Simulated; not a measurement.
# LaScN2: results and run times by method

The system is a crystal of composition LaScN2. A run at the r²SCAN level (8 atoms, 8×8×8 k mesh) took 22 s, on 2 threads of an Arm Neoverse V2.

Cell: 8 atoms, space group I4_1/amd, edges of 6.011 Å, angles of 131.3°, 131.3° and 71.4°, 15.01 Å³ per atom. Single points with forces, stress and bands on a path, computed with an electronic-structure code. Settings: an 8×8×8 k mesh; no spin polarisation. Each one ran with 2 threads of an Arm Neoverse V2.

| Method | Basis | Gap (eV) | Pressure (GPa) | Largest force (eV/Å) | Wall time |
| --- | --- | --- | --- | --- | --- |
| PBE | PAW, 420 eV | none | 0.9 | 0.058 | 10 s |
| r²SCAN | PAW, 500 eV | 0.03 | 0.0 | 0.003 | 22 s |

No ratio is drawn from the two times, since the runs differ in settings.

The r²SCAN run was launched with `dft run input.yaml --threads 2 --pin off --max-ram 3686MiB --backend cpu --events-out ev --progress --plain --runs-dir out`.

Times are wall-clock times, each measured once on a shared host, where other jobs can slow it. The times of the program are those of a development build of December 2026. Gaps are read on the k mesh, which can miss the band edges. Results belong to these settings; their convergence is not shown here.
